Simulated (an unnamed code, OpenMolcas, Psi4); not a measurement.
# CsBr at 20 levels of theory: results, times and hardware

CsBr (SMILES [Br][Cs]) has 2 atoms, and is taken here as neutral and with spin multiplicity 1. A run at the CCSDTQ/ANO-RCC-MB level (49 basis functions) took 30 s in the unnamed code, on 1 thread of an Arm Neoverse V1.

Neighbour distances: Cs–Br 3.07 Å. Single points, run with the unnamed code. Each run used 1 thread of an Arm Neoverse V1.

| Method | Basis | Energy (hartree) | Correlation energy (hartree) | HOMO–LUMO gap (eV) | Wall time | Notes |
| --- | --- | --- | --- | --- | --- | --- |
| PBE | def2-TZVPP (84 functions) | −2594.01664 | – | 3.00 | 6.6 s | core potential |
| revPBE | def2-TZVPP (84 functions) | −2594.20729 | – | 2.90 | 6.9 s | core potential |
| r²SCAN | def2-TZVPP (84 functions) | −2594.39591 | – | 3.86 | 15 s | core potential |
| HF | def2-TZVPP (84 functions) | −2592.36720 | – | 8.20 | 1.3 s | core potential |
| CAM-B3LYP | def2-TZVPP (84 functions) | −2594.49664 | – | 6.20 | 9.0 s | core potential |
| HSE06 | def2-TZVPP (84 functions) | −2594.10410 | – | 3.93 | 9.0 s | core potential |
| ωB97X | def2-TZVPP (84 functions) | −2594.43445 | – | 8.00 | 30 s | core potential |
| PBE-QIDH | def2-TZVPP (84 functions) | −2593.74580 | – | – | 11 s | 9 frozen orbitals; core potential |
| MP2 | def2-TZVPP (84 functions) | −2592.78724 | −0.42004 | – | 1.6 s | 9 frozen orbitals; core potential |
| RPA@PBE | def2-TZVPP (84 functions) | −2592.98887 | −0.64016 | – | 11 s | 9 frozen orbitals; core potential |
| CCSD(T) | def2-TZVPP (84 functions) | −2592.81782 | −0.45062 | – | 6.9 s | 9 frozen orbitals; core potential |
| CCSDTQ | ANO-RCC-MB (49 functions) | −10387.58077 | −0.00213 | – | 30 s | 41 frozen orbitals; also forces |

With matching settings and hardware, PBE-QIDH/def2-TZVPP took about 1.7 times as long as revPBE/def2-TZVPP, MP2/def2-TZVPP about 0.23 times and RPA@PBE/def2-TZVPP about 1.6 times. A ratio under one can come from fewer iterations or a quieter host. No ratio to revPBE/def2-TZVPP is drawn for CCSD(T)/def2-TZVPP or CCSDTQ/ANO-RCC-MB, since the runs differ in settings. MP2/def2-TZVPP gives 93 % of the correlation energy of CCSD(T)/def2-TZVPP.

The geometry is the same as above. Single points, run with Psi4 1.11. Settings: def2-TZVPP (84 functions); core potential.

| Method | Energy (hartree) | Correlation energy (hartree) | HOMO–LUMO gap (eV) | Dipole (D) | Hardware | Notes |
| --- | --- | --- | --- | --- | --- | --- |
| PBE | −2594.01665 | – | 3.00 | 10.28 | 1 thread, Intel Xeon Platinum 8375C (Ice Lake) | also forces |
| r²SCAN | −2594.39608 | – | 3.86 | 10.75 | 1 thread, Intel Xeon at 2.5 GHz (Skylake/Cascade Lake) | also forces |
| HF | −2592.36720 | – | 8.20 | 11.40 | 1 thread, Intel Xeon 6975P-C (Granite Rapids) |  |
| ωB97M-V | −2594.18700 | – | 7.20 | 10.98 | 1 thread, Intel Xeon at 2.5 GHz (Skylake/Cascade Lake) |  |
| B2PLYP | −2593.94660 | – | – | – | 1 thread, Intel Xeon at 2.5 GHz (Skylake/Cascade Lake) | 9 frozen orbitals; density fitting for correlation |
| MP2 | −2592.78724 | −0.42004 | – | – | 1 thread, Intel Xeon 6975P-C (Granite Rapids) | 9 frozen orbitals |
| MP3 | −2592.80307 | −0.43588 | – | – | 1 thread, Intel Xeon at 2.5 GHz (Skylake/Cascade Lake) | 9 frozen orbitals |
| CCSD | −2592.80456 | −0.43736 | – | – | 1 thread, Intel Xeon 6975P-C (Granite Rapids) | 9 frozen orbitals |

No ratio to PBE is drawn for the higher levels, since the runs differ in hardware or settings. MP2 gives 96 % of the correlation energy of CCSD.

The geometry is the same as above. Single points, computed with OpenMolcas 26.06. Settings: core potential. Hardware for each run: 1 thread of an Arm Neoverse V1.

| Method | Basis | Energy (hartree) | Correlation energy (hartree) | HOMO–LUMO gap (eV) | Dipole (D) | Notes |
| --- | --- | --- | --- | --- | --- | --- |
| PBE | def2-TZVPP (84 functions) | −2594.01664 | – | 3.00 | 10.28 | also forces |
| r²SCAN | def2-TZVPP (84 functions) | −2594.39594 | – | 3.86 | 10.76 | also forces |
| HF | def2-TZVPP (84 functions) | −2592.36720 | – | 8.20 | 11.40 | also forces |
| B3LYP | def2-TZVPP (84 functions) | −2594.43557 | – | 4.10 | 10.64 | also forces |
| B2PLYP | def2-TZVPP (84 functions) | −2593.94658 | – | – | – | 9 frozen orbitals |
| MP2 | def2-TZVPP (84 functions) | −2592.78724 | −0.42004 | – | – | 9 frozen orbitals |
| CCSD | def2-TZVP (77 functions) | −2592.75995 | −0.39343 | – | – | 9 frozen orbitals |

Neighbour distances at the start: Cs–Br 3.09 Å. Geometry optimisations, computed with the unnamed code. Settings: def2-TZVPP (84 functions); core potential. Each run used 2 threads of an Intel Xeon at 2.5 GHz (Skylake/Cascade Lake).

| Method | Energy (hartree) | Dipole (D) | Wall time | Notes |
| --- | --- | --- | --- | --- |
| PBE-D4 | −2594.01758 | 10.39 | 8.8 s |  |
| r²SCAN-D4 | −2594.39614 | 10.96 | 15 s |  |
| B3LYP-D4 | −2594.43730 | 10.96 | 17 s |  |
| B2PLYP | −2593.94678 | – | 36 s | 9 frozen orbitals |

No ratio to PBE-D4 is drawn for r²SCAN-D4, B3LYP-D4 or B2PLYP, because of possibly different numbers of steps.

The CCSDTQ/ANO-RCC-MB run was launched with `dft run in.yaml --threads 1 --pin off --max-ram 2610MiB --events-out events.jsonl --progress --plain --runs-dir runs`.

Times are wall-clock times, each measured once on a host shared with other jobs, which makes it rough. The unnamed code was a development build of December 2026, and later builds may differ in speed. Unless noted, its times include a search for a lower state from other starts. Results belong to these settings; their convergence is not shown here.
